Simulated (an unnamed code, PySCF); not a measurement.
The cost of calculations on C3H2ClF

C3H2ClF (SMILES FC1=CC1Cl) has 7 atoms, and is taken here as neutral and with spin multiplicity 1. A run at the CCSD(T)/def2-SVP level (84 basis functions) needed 9.3 s in the unnamed code, on 1 thread of an Intel Xeon 6975P-C (Granite Rapids).

Neighbour distances: C–Cl 1.80 Å, C–F 1.30 Å, C–C 1.29 to 1.50 Å, C–H 1.08 to 1.09 Å. Single points, run with the unnamed code. Settings: def2-SVP (84 functions). Hardware for each run: 1 thread of an Intel Xeon 6975P-C (Granite Rapids).

Method    Energy (hartree)  Correlation energy (hartree)  HOMO–LUMO gap (eV)  Wall time  Notes
BLYP      −675.08743        –                             5.48                2.6 s
PBE       −674.72643        –                             5.51                2.6 s
r²SCAN    −675.00883        –                             6.07                5.1 s
HF        −673.27632        –                             15.00               1.3 s
B3LYP     −675.16035        –                             7.49                3.3 s
PBE0      −674.76971        –                             8.02                3.3 s
ωB97M-V   −675.05704        –                             12.57               24 s
PBE-QIDH  −674.57440        –                             –                   4.8 s      9 frozen orbitals
MP2       −673.98237        −0.70605                      –                   1.6 s      9 frozen orbitals
RPA@PBE   −674.32033        −1.08352                      –                   4.5 s      9 frozen orbitals
CCSD(T)   −674.03597        −0.75965                      –                   9.3 s      9 frozen orbitals

On like hardware and at like settings, PBE-QIDH took about 1.8 times as long as PBE, MP2 about 0.60 times and RPA@PBE about 1.7 times. A ratio under one can come from fewer iterations or a quieter host. No ratio to PBE is drawn for CCSD(T), since the runs differ in settings. MP2 gives 93 % of the correlation energy of CCSD(T).

Another geometry was used too. Neighbour distances: C–Cl 1.78 Å, C–F 1.31 Å, C–C 1.30 to 1.51 Å, C–H 1.06 to 1.08 Å. NMR calculations, run with PySCF 2.14.0 (with in-house routines). Settings: pcSseg-1 (102 functions); density fitting. Each one ran with 1 thread of an Intel Xeon Platinum 8488C (Sapphire Rapids).

Method  Mean C shielding (ppm)  Mean H shielding (ppm)  HOMO–LUMO gap (eV)  Notes
KT2     87.4                    26.53                   5.71
PBE0    85.8                    26.67                   8.01                also field gradients and fields on a grid

The CCSD(T)/def2-SVP run was launched with:
    dft run input.yaml --threads 1 --pin off --max-ram 2610MiB --events-out events.jsonl --progress --plain --runs-dir runs

Each time is the wall time of a single run on a shared host, where other jobs can slow it. The unnamed code was a development build of December 2026, and later builds may differ in speed. Unless noted, its times include a search for a lower state from other starts. Results belong to these settings; their convergence is not shown here.
